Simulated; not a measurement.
# The cost of calculations on NaLiS

The system is a crystal of composition NaLiS. A relaxation of cell and atoms at the r²SCAN level (6 atoms, 6×6×4 k mesh) finished in 29 s, on 1 thread of an Arm Neoverse V1. Every run below took under a minute.

Starting cell: 6 atoms, space group P4/nmm, edges of 4.009, 4.009 and 6.479 Å, angles of 90°, 17.36 Å³ per atom. Relaxations of cell and atoms, run with an electronic-structure code. Settings: a 6×6×4 k mesh; no spin polarisation.

| Method | Basis | Relaxed volume (Å³/atom) | Gap (eV) | Wall time | Hardware | Notes |
| --- | --- | --- | --- | --- | --- | --- |
| PBE | PAW, 420 eV | 17.76 | 3.07 | 26 s | 1 thread, Intel Xeon Platinum 8259CL (Cascade Lake) | also fields on a grid |
| PBEsol | PAW, 420 eV | 17.22 | 3.10 | 5.6 s | 4 threads, Intel Xeon Platinum 8175M (Skylake) | also fields on a grid |
| r²SCAN | PAW, 500 eV | 17.40 | 3.89 | 29 s | 1 thread, Arm Neoverse V1 |  |

No ratio to PBE is drawn for r²SCAN, since the runs differ in hardware and settings.

The r²SCAN run was launched with `dft run input.yaml --threads 1 --pin off --max-ram 2560MiB --backend cpu --events-out ev --progress --plain --runs-dir out`.

Each time is the wall time of a single run on a host shared with other jobs, which makes it rough. The times of the program are those of a development build of December 2026. Gaps are read on the k mesh, which can miss the band edges. Results belong to these settings; their convergence is not shown here.
